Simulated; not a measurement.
# The cost of calculations on C3HCaF

C3HCaF (SMILES FC=[C]1[C][Ca]1) has 6 atoms, and is taken here as neutral and with spin multiplicity 1. A run at the r²SCAN-D4/def2-SVP level (85 basis functions) finished in 1.6 s, on 1 thread of an Intel Xeon 6975P-C (Granite Rapids). Every run below took under ten seconds.

Neighbour distances: Ca–C 2.24 to 2.71 Å, C–F 1.38 Å, C–C 1.27 to 1.34 Å, C–H 1.08 Å. Single points, run with an electronic-structure code. Hardware for each run: 1 thread of an Intel Xeon 6975P-C (Granite Rapids).
- r²SCAN-D4 (def2-SVP, 85 functions; no search from other starts): 1.6 s; energy −891.79424 hartree
- HF (STO-3G, 34 functions): 0.18 s; energy −880.56787 hartree

No cost ratio is given, since the runs differ in settings.

The r²SCAN-D4/def2-SVP run was launched with `dft run input.yaml --threads 1 --pin off --max-ram 2610MiB --events-out events.jsonl --progress --plain --runs-dir runs`.

Each time is the wall time of a single run on a host shared with other jobs, which makes it rough. The times of the program are those of a development build of December 2026. Unless noted, its times include a search for a lower state from other starts. The results hold for the settings shown, and need not be converged.
